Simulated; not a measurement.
# C5H7ClOS: results and run times by method

C5H7ClOS (SMILES CC1=C(Cl)CCS1=O) has 15 atoms, and is taken here as neutral and with spin multiplicity 1. A run at the r²SCAN-D4/def2-SVP level (155 basis functions) finished in 2.7 s, on 4 threads of an Arm Neoverse V1.

Neighbour distances include: S–O 1.46 Å, C–Cl 1.73 Å, C–S 1.83 to 1.86 Å, C–C 1.32 to 1.52 Å. Single points, run with an electronic-structure code. Hardware for each run: 4 threads of an Arm Neoverse V1.
- r²SCAN-D4 (def2-SVP, 155 functions; no search from other starts): 2.7 s; energy −1127.62324 hartree
- HF (STO-3G, 55 functions): 0.26 s; energy −1112.52580 hartree

No cost ratio is given, since the runs differ in settings.

The r²SCAN-D4/def2-SVP run was launched with `dft run input.yaml --threads 4 --pin off --max-ram 7830MiB --events-out events.jsonl --progress --plain --runs-dir runs`.

Each time is the wall time of a single run on a shared host, where other jobs can slow it. The times of the program are those of a development build of December 2026. Unless noted, its times include a search for a lower state from other starts. Results belong to these settings; their convergence is not shown here.
